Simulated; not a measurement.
# HfSb: results and run times by method

The system is a crystal of composition HfSb. A run at the r²SCAN level (2 atoms, 10×10×10 k mesh) needed 5.4 s, on 2 threads of an AMD EPYC 9R45 (Zen 5).

Cell: 2 atoms, space group P-6m2, edges of 3.826, 3.826 and 3.844 Å, angles of 90°, 90° and 120°, 24.37 Å³ per atom. Single points with forces, stress and populations, computed with an electronic-structure code. Settings: a 10×10×10 k mesh; no spin polarisation. Each one ran with 2 threads of an AMD EPYC 9R45 (Zen 5).

| Method | Basis | Gap (eV) | Pressure (GPa) | Wall time | Notes |
| --- | --- | --- | --- | --- | --- |
| LDA | PAW, 420 eV | none | −6.4 | 2.4 s |  |
| PBEsol | PAW, 420 eV | none | −3.9 | 2.4 s |  |
| r²SCAN | PAW, 500 eV | none | −1.1 | 5.4 s | also fields on a grid |

No ratio to LDA is drawn for r²SCAN, since the runs differ in settings.

The r²SCAN run was launched with `dft run input.yaml --threads 2 --pin off --max-ram 2662MiB --backend cpu --events-out ev --progress --plain --runs-dir out`.

Times are wall-clock times, each measured once on a shared host, where other jobs can slow it. The times of the program are those of a development build of December 2026. The results hold for the settings shown, and need not be converged.
